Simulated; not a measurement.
# Ta2O4: results and run times by method

Ta2O4 has 6 atoms, and is taken here with a charge of +1 and with spin multiplicity 2. A run at the CCSD(T)/def2-SVP level (120 basis functions) took 2.3 min, on 4 threads of an Arm Neoverse V2, building on an earlier run. Every run below took under five minutes.

Neighbour distances: Ta–Ta 2.56 Å, Ta–O 1.86 to 2.00 Å, O–O 1.46 Å. Single points, computed with an electronic-structure code. Settings: unrestricted; no search from other starts; core potential; started from an earlier run. Each one ran with 4 threads of an Arm Neoverse V2.
- PBE-D4 (def2-TZVP, 204 functions; also forces): 5.5 s; energy −414.65795 hartree
- revPBE-D4 (def2-TZVP, 204 functions): 4.7 s; energy −414.93147 hartree
- r²SCAN-D4 (def2-TZVP, 204 functions): 26 s; energy −414.79078 hartree
- HSE06-D4 (def2-TZVP, 204 functions): 8.0 s; energy −414.50078 hartree
- PBE0-D4 (def2-TZVP, 204 functions): 18 s; energy −414.51338 hartree
- CCSD(T) (def2-SVP, 120 functions; 4 frozen orbitals): 2.3 min; energy −413.02448 hartree, correlation energy −1.31523 hartree

No ratio to PBE-D4/def2-TZVP is drawn for the higher levels, since the runs differ in settings. ⟨S²⟩ of the unrestricted determinant reaches 1.44, against 0.75 for a pure spin state. The T1 diagnostic reaches 0.054, so coupled cluster is less dependable here than usual.

The CCSD(T)/def2-SVP run was launched with `dft run in.yaml --threads 4 --pin off --events-out ev --progress --plain --max-ram 4787MiB`.

Times are wall-clock times, each measured once on a host shared with other jobs, which makes it rough. The program was a development build of December 2026, and later builds may differ in speed. The results hold for the settings shown, and need not be converged.
